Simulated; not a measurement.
# How long does CCSD(T) take for C4H6N2S2?

C4H6N2S2 (SMILES SCCc1ncsn1) has 14 atoms, and is taken here as neutral and with spin multiplicity 1. A run at the CCSD(T)/def2-SVP level (150 basis functions) finished in 26 s, on 4 threads of an Intel Xeon Platinum 8175M (Skylake). Every run below took under a minute.

Neighbour distances include: N–S 1.68 Å, C–S 1.74 to 1.84 Å, C–N 1.31 to 1.38 Å, C–C 1.50 to 1.54 Å. Single points, computed with an electronic-structure code. Each run used 4 threads of an Intel Xeon Platinum 8175M (Skylake).

| Method | Basis | Energy (hartree) | Correlation energy (hartree) | Wall time | Notes |
| --- | --- | --- | --- | --- | --- |
| MP2 | def2-TZVPP (354 functions) | −1060.43144 | −1.40818 | 15 s | 16 frozen orbitals |
| CCSD(T) | def2-SVP (150 functions) | −1059.67792 | −1.23743 | 26 s | 16 frozen orbitals |

No ratio is drawn from the two times, since the runs differ in settings.

Another geometry was used too. Neighbour distances include: N–S 1.63 Å, C–S 1.73 to 1.83 Å, C–N 1.29 to 1.35 Å, C–C 1.49 to 1.53 Å. Single point, run with an electronic-structure code. Settings: def2-SVP (150 functions); no search from other starts. r²SCAN-D4 took 1.9 s on 4 threads of an Intel Xeon Platinum 8175M (Skylake). Result: energy −1061.26701 hartree.

The CCSD(T)/def2-SVP run was launched with `dft run input.yaml --threads 4 --pin off --max-ram 7830MiB --events-out events.jsonl --progress --plain --runs-dir runs`.

Times are wall-clock times, each measured once on a shared host, where other jobs can slow it. The program was a development build of December 2026, and later builds may differ in speed. Unless noted, its times include a search for a lower state from other starts. The results hold for the settings shown, and need not be converged.
